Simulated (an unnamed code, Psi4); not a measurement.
# How long does MP3 take for MgI2?

MgI2 has 3 atoms, and is taken here as neutral and with spin multiplicity 3, which need not be its ground state. A run at the MP3/def2-SVPD level (91 basis functions) took 22 s in Psi4, on 1 thread of an Intel Xeon Platinum 8488C (Sapphire Rapids).

Neighbour distances: Mg–I 2.53 Å. Single points, computed with the unnamed code. Settings: def2-TZVP (132 functions); unrestricted; no search from other starts; core potential. Each run used 4 threads of an Arm Neoverse V1.

| Method | Energy (hartree) | Notes |
| --- | --- | --- |
| PBE-D4 | −795.34456 | started from an earlier run |
| r²SCAN-D4 | −795.69198 | started from an earlier run |
| PBE0-D4 | −795.40357 |  |

No ratio to PBE-D4 is drawn for r²SCAN-D4 or PBE0-D4, because of different settings or a start from an earlier run.

Another geometry was used too. Neighbour distances: Mg–I 2.59 Å. Single points, run with Psi4 1.11. Settings: def2-SVPD (91 functions); unrestricted; core potential. Hardware for each run: 1 thread of an Intel Xeon Platinum 8488C (Sapphire Rapids).

| Method | Energy (hartree) | Correlation energy (hartree) | Wall time | Notes |
| --- | --- | --- | --- | --- |
| DSD-PBEP86 | −794.15621 | – | 14 s | 9 frozen orbitals; density fitting for correlation |
| MP3 | −793.12660 | −0.30439 | 22 s | 9 frozen orbitals |

The MP3/def2-SVPD run was launched with `python run.py`.

Each time is the wall time of a single run on a host shared with other jobs, which makes it rough. The unnamed code was a development build of December 2026. The results hold for the settings shown, and need not be converged.
